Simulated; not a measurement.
# ZrN2: results and run times by method

ZrN2 has 3 atoms, and is taken here as neutral and with spin multiplicity 3, which need not be its ground state. A run at the CCSDT(Q)/def2-SVP level (59 basis functions) needed 50 s, on one NVIDIA H100 GPU and 2 threads of an AMD EPYC 7R13 (Zen 3). Every run below took under a minute.

Neighbour distances: Zr–N 1.80 Å. Single points, run with an electronic-structure code. Settings: def2-SVP (59 functions); unrestricted; core potential.

| Method | Energy (hartree) | Correlation energy (hartree) | Wall time | Hardware | Notes |
| --- | --- | --- | --- | --- | --- |
| LDA | −155.30336 | – | 6.0 s | 1 thread, AMD EPYC 7R13 (Zen 3) |  |
| PBE | −156.19217 | – | 15 s | 1 thread, AMD EPYC 7R13 (Zen 3) |  |
| r²SCAN | −156.25092 | – | 17 s | 1 thread, AMD EPYC 7R13 (Zen 3) |  |
| HF | −155.15404 | – | 7.5 s | 1 thread, AMD EPYC 7R13 (Zen 3) |  |
| B3LYP | −156.29420 | – | 3.6 s | 1 thread, AMD EPYC 7R13 (Zen 3) |  |
| PBE0 | −156.13917 | – | 4.3 s | 1 thread, AMD EPYC 7R13 (Zen 3) |  |
| ωB97M-V | −156.14930 | – | 17 s | 1 thread, AMD EPYC 7R13 (Zen 3) |  |
| B2PLYP | −156.01910 | – | 11 s | 1 thread, AMD EPYC 7R13 (Zen 3) | 6 frozen orbitals |
| RPA@PBE | −155.73897 | −0.67708 | 16 s | 1 thread, AMD EPYC 7R13 (Zen 3) | 6 frozen orbitals |
| CCSD(T) | −155.57929 | −0.42525 | 26 s | 1 thread, AMD EPYC 7R13 (Zen 3) | 6 frozen orbitals |
| CCSDT(Q) | −155.58671 | −0.43266 | 50 s | 1 × NVIDIA H100 + 2 threads, AMD EPYC 7R13 (Zen 3) | 6 frozen orbitals |

No ratio to PBE is drawn for the higher levels, because of different hardware or searches for a lower state. ⟨S²⟩ of the unrestricted determinant reaches 2.54, against 2.00 for a pure spin state. CCSDT(Q) lies 7.42 millihartree below CCSD(T). The T1 diagnostic reaches 0.090, so coupled cluster is less dependable here than usual.

Another geometry was used too. Neighbour distances: Zr–N 1.95 Å. Single points, run with an electronic-structure code. Settings: def2-TZVPP (118 functions); unrestricted; core potential. Each one ran with one NVIDIA H100 GPU and 2 threads of an AMD EPYC 7R13 (Zen 3).

| Method | Energy (hartree) | Correlation energy (hartree) | Dipole (D) | Wall time | Notes |
| --- | --- | --- | --- | --- | --- |
| PBE | −156.31307 | – | – | 27 s |  |
| r²SCAN | −156.37125 | – | 7.81 | 52 s | also forces |
| B3LYP | −156.41604 | – | – | 13 s |  |
| B2PLYP | −156.16701 | – | – | 16 s | 6 frozen orbitals |
| RPA@PBE | −156.01477 | −0.85013 | – | 28 s | 6 frozen orbitals |

No ratio to PBE is drawn for the higher levels, because of different settings or searches for a lower state. ⟨S²⟩ of the unrestricted determinant reaches 2.42, against 2.00 for a pure spin state.

The CCSDT(Q)/def2-SVP run was launched with `dft run in.yaml --threads 2 --pin off --events-out ev --progress --plain --max-ram 24576MiB --backend cuda --devices 0, --max-vram 18GiB`.

Times are wall-clock times, each measured once on a host shared with other jobs, which makes it rough. Other jobs may have used the GPU too. The times of the program are those of a development build of December 2026. Unless noted, its times include a search for a lower state from other starts. The results hold for the settings shown, and need not be converged.
